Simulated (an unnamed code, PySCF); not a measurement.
# The cost of calculations on C3H9AsSi

C3H9AsSi (SMILES C=CC[AsH][SiH3]) has 14 atoms, and is taken here as neutral and with spin multiplicity 1. A run at the r²SCAN/def2-QZVPP level (600 basis functions) finished in 14 s in the unnamed code, on 4 threads of an Arm Neoverse V2.

Neighbour distances include: Si–As 2.33 Å, C–As 2.00 Å, C–C 1.32 to 1.48 Å, As–H 1.51 Å. TDDFT calculation with polarisability, computed with PySCF 2.14.0 (with in-house routines). Settings: def2-SVPD (194 functions); density fitting; PBE0 (6 singlets and 2 triplets). Result: lowest singlet excitation 5.43 eV, HOMO–LUMO gap 6.45 eV.

Another geometry was used too. Neighbour distances include: Si–As 2.33 Å, C–As 2.01 Å, C–C 1.32 to 1.49 Å, As–H 1.51 Å. Single point with forces, run with the unnamed code. Settings: def2-QZVPP (600 functions). r²SCAN took 14 s on 4 threads of an Arm Neoverse V2. Result: energy −2645.07944 hartree, HOMO–LUMO gap 5.20 eV, dipole 0.79 D.

The r²SCAN/def2-QZVPP run was launched with `dft run input.yaml --threads 4 --pin off --max-ram 10800MiB --backend cpu --events-out ev --progress --plain --runs-dir out`.

Times are wall-clock times, each measured once on a shared host, where other jobs can slow it. The unnamed code was a development build of December 2026, and later builds may differ in speed. Unless noted, its times include a search for a lower state from other starts. The results hold for the settings shown, and need not be converged.
